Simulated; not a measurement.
# Tl2F: results and run times by method

Tl2F has 3 atoms, and is taken here with a charge of +1 and with spin multiplicity 3, which need not be its ground state. A run at the CCSD(T)/def2-TZVPP level (131 basis functions) took 76 s, on 2 threads of an Arm Neoverse N1, building on an earlier run.

Neighbour distances: Tl–F 2.28 Å. Single points, computed with an electronic-structure code. Settings: unrestricted; no search from other starts; core potential; started from an earlier run. Each one ran with 2 threads of an Arm Neoverse N1.

| Method | Basis | Energy (hartree) | Correlation energy (hartree) | Wall time | Notes |
| --- | --- | --- | --- | --- | --- |
| PBE-D4 | def2-TZVP (131 functions) | −444.61226 | – | 41 s |  |
| r²SCAN-D4 | def2-TZVP (131 functions) | −444.74480 | – | 57 s |  |
| BHLYP-D4 | def2-TZVP (131 functions) | −444.34672 | – | 33 s |  |
| PBE0-D4 | def2-TZVP (131 functions) | −444.52741 | – | 30 s |  |
| r²SCAN0-D4 | def2-TZVP (131 functions) | −444.60791 | – | 97 s |  |
| PBE-QIDH | def2-TZVP (131 functions) | −444.05391 | – | 20 s | 9 frozen orbitals |
| MP2 | def2-TZVP (131 functions) | −443.17947 | −0.91066 | 8.0 s | 9 frozen orbitals |
| RPA@PBE | def2-TZVP (131 functions) | −443.44271 | −1.28193 | 82 s | 9 frozen orbitals |
| CCSD(T) | def2-TZVPP (131 functions) | −443.15885 | −0.89004 | 76 s | 9 frozen orbitals |

No ratio to PBE-D4/def2-TZVP is drawn for the higher levels, because of different settings or a start from an earlier run.

The CCSD(T)/def2-TZVPP run was launched with `dft run in.yaml --threads 2 --pin off --events-out ev --progress --plain --max-ram 4352MiB`.

Each time is the wall time of a single run on a shared host, where other jobs can slow it. The times of the program are those of a development build of December 2026. The results hold for the settings shown, and need not be converged.
